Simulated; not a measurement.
# How long does PBE0 take for C39H42?

C39H42 has 81 atoms, and is taken here with a charge of −1 and with spin multiplicity 2. A run at the PBE0-D4/def2-SVP level (756 basis functions) needed 20 s, on one NVIDIA H100 GPU and 5 threads of an AMD EPYC 7R13 (Zen 3). Every run below took under a minute.

Neighbour distances: C–C 1.53 to 1.59 Å, C–H 1.11 Å. Single points, run with an electronic-structure code. Settings: def2-SVP (756 functions); unrestricted; no search from other starts; density fitting. Hardware for each run: one NVIDIA H100 GPU and 5 threads of an AMD EPYC 7R13 (Zen 3).

| Method | Energy (hartree) | Wall time | Notes |
| --- | --- | --- | --- |
| PBE-D4 | −1508.62479 | 16 s | started from an earlier run |
| PBE0-D4 | −1508.86205 | 20 s |  |

No ratio is drawn from the two times, since the runs differ in settings. The highest filled level lies above zero in at least one run, where the extra charge is then held only by the finite basis.

The PBE0-D4 run was launched with `dft run in.yaml --threads 5 --pin off --events-out ev --progress --plain --max-ram 66560MiB --backend cuda --devices 0, --max-vram 37GiB`.

Times are wall-clock times, each measured once on a shared host, where other jobs can slow it. Other jobs may have used the GPU too. The program was a development build of December 2026, and later builds may differ in speed. The results hold for the settings shown, and need not be converged.
